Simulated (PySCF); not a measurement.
NaMgCl3 at 2 levels of theory: results, times and hardware

NaMgCl3 has 5 atoms, and is taken here as neutral and with spin multiplicity 1. An NMR calculation at the PBE0/pcSseg-2 level (185 basis functions) needed 41 s in PySCF, on 1 thread of an Intel Xeon Platinum 8175M (Skylake). Every run below took under a minute.

Neighbour distances: Mg–Cl 2.23 to 2.35 Å, Na–Cl 2.56 Å, Na–Mg 3.31 Å. TDDFT calculation with polarisability, run with PySCF 2.14.0 (with in-house routines). Settings: def2-SVPD (120 functions); density fitting. CAM-B3LYP (6 singlets and 2 triplets) took 24 s on 1 thread of an Intel Xeon Platinum 8175M (Skylake). Result: lowest singlet excitation 6.10 eV, HOMO–LUMO gap 7.96 eV.

The geometry is the same as above. NMR calculation with field gradients, run with PySCF 2.14.0 (with in-house routines). Settings: pcSseg-2 (185 functions); density fitting. PBE0 took 41 s on 1 thread of an Intel Xeon Platinum 8175M (Skylake). Result: HOMO–LUMO gap 6.04 eV.

Each time is the wall time of a single run on a shared host, where other jobs can slow it. Results belong to these settings; their convergence is not shown here.
